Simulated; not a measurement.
How long does r²SCAN take for Sn8Se7S?

The system is a crystal of composition Sn8Se7S. A run at the r²SCAN level (16 atoms, 4×4×8 k mesh) took 2.8 min, on 4 threads of an Intel Xeon Platinum 8488C (Sapphire Rapids). Every run below took under ten minutes.

Cell: 16 atoms, space group Pm, edges of 11.451, 8.301 and 4.366 Å, angles of 90°, 25.94 Å³ per atom. Single points with forces, stress and bands on a path, computed with an electronic-structure code. Settings: a 4×4×8 k mesh; no spin polarisation. Hardware for each run: 4 threads of an Intel Xeon Platinum 8488C (Sapphire Rapids).

Method      Basis        Gap (eV)  Pressure (GPa)  Largest force (eV/Å)  Wall time  Notes
PBE-D3(BJ)  PAW, 420 eV  0.62      0.0             0.005                 8.5 min
r²SCAN      PAW, 500 eV  0.81      1.2             0.231                 2.8 min    also fields on a grid

No cost ratio is given, since the runs differ in settings.

The r²SCAN run was launched with:
    dft run input.yaml --threads 4 --pin off --max-ram 10240MiB --backend cpu --events-out ev --progress --plain --runs-dir out

Each time is the wall time of a single run on a host shared with other jobs, which makes it rough. The program was a development build of December 2026, and later builds may differ in speed. Gaps are read on the k mesh, which can miss the band edges. The results hold for the settings shown, and need not be converged.
